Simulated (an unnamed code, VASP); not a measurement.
# PtSnI6 at 2 levels of theory: results, times and hardware

The system is a crystal of composition PtSnI6. A relaxation of cell and atoms at the r²SCAN+rVV10 level (8 atoms, 4×4×4 k mesh) finished in 2.0 min in the unnamed code, on 4 threads of an Arm Neoverse V1.

Starting cell: 8 atoms, space group R-3, edges of 7.351 Å, angles of 108.9°, 38.97 Å³ per atom. Relaxation of cell and atoms, computed with the unnamed code. Further output: fields on a grid. Settings: plane waves to 500 eV with PAW; a 4×4×4 k mesh; no spin polarisation. r²SCAN+rVV10 took 2.0 min on 4 threads of an Arm Neoverse V1. Result: relaxed volume 39.23 Å³/atom, gap 0.49 eV.

The cell is the same as at the start above. Single point with forces, stress and fields on a grid, computed with VASP 6.6.1. Settings: plane waves to 500 eV with PAW (I, Pt, Sn_d); a 4×4×4 k mesh; no spin polarisation; PBEsol. Result: gap 0.22 eV, pressure 0.0 GPa, largest force 0.006 eV/Å.

The r²SCAN+rVV10 run was launched with `dft run input.yaml --threads 4 --pin off --max-ram 4608MiB --backend cpu --events-out ev --progress --plain --runs-dir out`.

Each time is the wall time of a single run on a shared host, where other jobs can slow it. The unnamed code was a development build of December 2026, and later builds may differ in speed. Gaps are read on the k mesh, which can miss the band edges. Results belong to these settings; their convergence is not shown here.
